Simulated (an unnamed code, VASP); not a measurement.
# The cost of calculations on Sc3TlAs4

The system is a crystal of composition Sc3TlAs4. A relaxation of cell and atoms at the r²SCAN+rVV10 level (8 atoms, 6×6×6 k mesh) took 49 min in VASP, with 4 MPI ranks on an Intel Xeon Platinum 8488C (Sapphire Rapids).

Starting cell: 8 atoms, space group I4/mmm, edges of 6.870 Å, angles of 132.9°, 132.9° and 68.8°, 21.34 Å³ per atom. Relaxation of cell and atoms, computed with VASP 6.6.1. Settings: plane waves to 550 eV with PAW (As, Sc_sv, Tl_d); a 6×6×6 k mesh; no spin polarisation. r²SCAN+rVV10 took 49 min with 4 MPI ranks on an Intel Xeon Platinum 8488C (Sapphire Rapids). Result: relaxed volume 21.86 Å³/atom, no gap.

The time of r²SCAN+rVV10 includes a first relaxation with PBE, which took 7.1 min. A busy host probably lengthened the run of r²SCAN+rVV10.

Starting cell: 8 atoms, space group P1, edges of 6.844, 6.938 and 6.828 Å, angles of 133.6°, 131.5° and 69.5°, 21.57 Å³ per atom. Relaxation of cell and atoms, computed with the unnamed code. Settings: plane waves to 420 eV with PAW; a 4×4×4 k mesh; no spin polarisation; PBEsol. Result: relaxed volume 21.04 Å³/atom, no gap.

Each step of the r²SCAN+rVV10 run was launched with `mpirun -np 4 vasp_std > vasp.out`.

Times are wall-clock times, each measured once on a host shared with other jobs, which makes it rough. The unnamed code was a development build of December 2026. Results belong to these settings; their convergence is not shown here.
